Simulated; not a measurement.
CH2Sn: results and run times by method

CH2Sn has 4 atoms, and is taken here as neutral and with spin multiplicity 1. A run at the RPA@PBE/def2-TZVPP level (109 basis functions) needed 4.5 s, on 1 thread of an Intel Xeon 6975P-C (Granite Rapids). Every run below took under ten seconds.

Neighbour distances: Sn–C 2.05 Å, Sn–H 1.71 Å. Single points, run with an electronic-structure code. Settings: def2-TZVPP (109 functions); core potential. Each run used 1 thread of an Intel Xeon 6975P-C (Granite Rapids).

Method     Energy (hartree)  Correlation energy (hartree)  Wall time  Notes
BLYP       −253.31938        –                             1.2 s
PBE        −253.32155        –                             1.2 s
r²SCAN     −253.42747        –                             1.7 s
HF         −252.15278        –                             1.3 s
B3LYP      −253.45484        –                             1.1 s
CAM-B3LYP  −253.32927        –                             1.6 s
PBE0-D4    −253.32676        –                             0.95 s
B2PLYP     −253.13130        –                             2.3 s      5 frozen orbitals
MP2        −252.61142        −0.45864                      2.2 s      5 frozen orbitals
RPA@PBE    −252.84802        −0.73617                      4.5 s      5 frozen orbitals

No ratio to PBE is drawn for the higher levels, because of different settings or searches for a lower state.

The RPA@PBE run was launched with:
    dft run run.yaml --threads 1 --pin off --max-ram 3480MiB --events-out events.jsonl --progress --plain --runs-dir runs

Times are wall-clock times, each measured once on a shared host, where other jobs can slow it. The program was a development build of December 2026, and later builds may differ in speed. Unless noted, its times include a search for a lower state from other starts. The results hold for the settings shown, and need not be converged.
